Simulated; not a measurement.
# What PBE and PBE0 cost for C16H10

C16H10 has 26 atoms, and is taken here with a charge of +1 and with spin multiplicity 2. A run at the PBE0-D4/def2-TZVP level (556 basis functions) finished in 8.5 s, on one NVIDIA H100 GPU and 2 threads of an AMD EPYC 7R13 (Zen 3). Every run below took under ten seconds.

Neighbour distances: C–C 1.23 to 1.43 Å, C–H 1.08 to 1.10 Å. Single points, run with an electronic-structure code. Settings: def2-TZVP (556 functions); unrestricted; no search from other starts; density fitting. Each run used one NVIDIA H100 GPU and 2 threads of an AMD EPYC 7R13 (Zen 3).

| Method | Energy (hartree) | Wall time | Notes |
| --- | --- | --- | --- |
| BLYP-D4 | −615.37352 | 4.9 s | started from an earlier run |
| PBE-D4 | −614.77523 | 7.5 s | started from an earlier run |
| PBE0-D4 | −614.80220 | 8.5 s |  |

No ratio to PBE-D4 is drawn for PBE0-D4, since the runs differ in settings.

The PBE0-D4 run was launched with `dft run in.yaml --threads 2 --pin off --events-out ev --progress --plain --max-ram 22528MiB --backend cuda --devices 0, --max-vram 18GiB`.

Times are wall-clock times, each measured once on a host shared with other jobs, which makes it rough. Other jobs may have used the GPU too. The program was a development build of December 2026, and later builds may differ in speed. The results hold for the settings shown, and need not be converged.
